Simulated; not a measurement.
# How long does PBE0-DH take for C3H11GeInSi?

C3H11GeInSi (SMILES C[SiH2]C=[C]([GeH3])[InH2]) has 17 atoms, and is taken here as neutral and with spin multiplicity 3, which need not be its ground state. A run at the PBE0-DH/def2-mTZVP level (184 basis functions) took 58 s, on 2 threads of an AMD EPYC 7R13 (Zen 3). Every run below took under five minutes.

Neighbour distances include: In–C 2.18 Å, Ge–C 1.95 Å, Si–C 1.86 to 1.87 Å, C–C 1.34 Å. Single points, run with an electronic-structure code. Settings: unrestricted; core potential. Hardware for each run: 2 threads of an AMD EPYC 7R13 (Zen 3).

| Method | Basis | Energy (hartree) | Dipole (D) | Wall time | Notes |
| --- | --- | --- | --- | --- | --- |
| wPBEh | def2-mTZVPP (211 functions) | −2694.62855 | 1.96 | 74 s | scalar-relativistic; also forces |
| PBE0-DH | def2-mTZVP (184 functions) | −2676.60702 | – | 58 s | 21 frozen orbitals |

No ratio is drawn from the two times, since the runs differ in settings.

The PBE0-DH/def2-mTZVP run was launched with `dft run in.yaml --threads 2 --pin off --events-out ev --progress --plain --max-ram 32768MiB --backend cpu`.

Times are wall-clock times, each measured once on a host shared with other jobs, which makes it rough. The times of the program are those of a development build of December 2026. Unless noted, its times include a search for a lower state from other starts. Results belong to these settings; their convergence is not shown here.
